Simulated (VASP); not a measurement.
# The cost of calculations on PaAu

The system is a crystal of composition PaAu. A run at the HSE06 level (2 atoms, 6×6×6 k mesh) finished in 51 min in VASP, with 4 MPI ranks on an Intel Xeon Platinum 8488C (Sapphire Rapids).

Cell: 2 atoms, space group Pm-3m, edges of 3.693 Å, angles of 90°, 25.19 Å³ per atom. Single points with populations, computed with VASP 6.6.1. Settings: spin-polarised.
- PBE+U (plane waves to 500 eV with PAW (Au, Pa); 8×8×8 mesh; U = 7 eV on Pa): 47 s with 1 MPI rank on an Intel Xeon; no gap, pressure −6.9 GPa, net moment 0.00 μB
- HSE06 (plane waves to 400 eV with PAW (Au, Pa); 6×6×6 mesh): 51 min with 4 MPI ranks on an Intel Xeon Platinum 8488C (Sapphire Rapids); no gap, pressure −8.0 GPa, net moment 1.69 μB

No ratio is drawn from the two times, since the runs differ in hardware and settings. The time of HSE06 includes a first step with PBE, which took 10 s. A busy host probably lengthened the run of HSE06.

Each step of the HSE06 run was launched with `mpirun -np 4 vasp_std > vasp.out`.

Times are wall-clock times, each measured once on a shared host, where other jobs can slow it. The results hold for the settings shown, and need not be converged.
